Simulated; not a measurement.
NaBe at 11 levels of theory: results, times and hardware

NaBe has 2 atoms, and is taken here with a charge of +1 and with spin multiplicity 1. A run at the CCSD(T)/cc-pVQZ level (114 basis functions) finished in 12 s, on 1 thread of an AMD EPYC 7B13 (Zen 3). Every run below took under a minute.

No bond of normal length joins Be and Na, which come within 3.36 Å. Single points, run with an electronic-structure code. Each run used 1 thread of an AMD EPYC 7B13 (Zen 3).

Method   Basis                    Energy (hartree)  Correlation energy (hartree)  Wall time  Notes
BLYP     cc-pVQZ (114 functions)  −176.76576        –                             2.9 s      unrestricted
PBE      cc-pVQZ (114 functions)  −176.61654        –                             2.5 s      unrestricted
r²SCAN   cc-pVQZ (114 functions)  −176.72528        –                             10 s       unrestricted; also forces
HF       cc-pVQZ (114 functions)  −176.26397        –                             2.4 s      unrestricted
B3LYP    cc-pVQZ (114 functions)  −176.78751        –                             4.7 s      unrestricted
PBE0     cc-pVQZ (114 functions)  −176.63932        –                             3.8 s      unrestricted; also forces
ωB97M-V  cc-pVQZ (114 functions)  −176.75165        –                             8.5 s      unrestricted; also forces
B2PLYP   cc-pVQZ (114 functions)  −176.63668        –                             7.0 s      6 frozen orbitals; unrestricted
MP2      def2-SVP (24 functions)  −176.19799        −0.01744                      0.36 s     no frozen orbitals; unrestricted
RPA@PBE  cc-pVQZ (114 functions)  −176.33967        −0.08427                      4.1 s      6 frozen orbitals; unrestricted
CCSD(T)  cc-pVQZ (114 functions)  −176.30713        −0.04446                      12 s       6 frozen orbitals; also forces

No ratio to PBE/cc-pVQZ is drawn for the higher levels, because of different settings or searches for a lower state. ⟨S²⟩ of the unrestricted determinant reaches 0.25, against 0.00 for a pure spin state.

The CCSD(T)/cc-pVQZ run was launched with:
    dft run in.yaml --threads 1 --pin off --events-out ev --progress --plain --max-ram 2393MiB

Times are wall-clock times, each measured once on a shared host, where other jobs can slow it. The times of the program are those of a development build of December 2026. Unless noted, its times include a search for a lower state from other starts. Results belong to these settings; their convergence is not shown here.
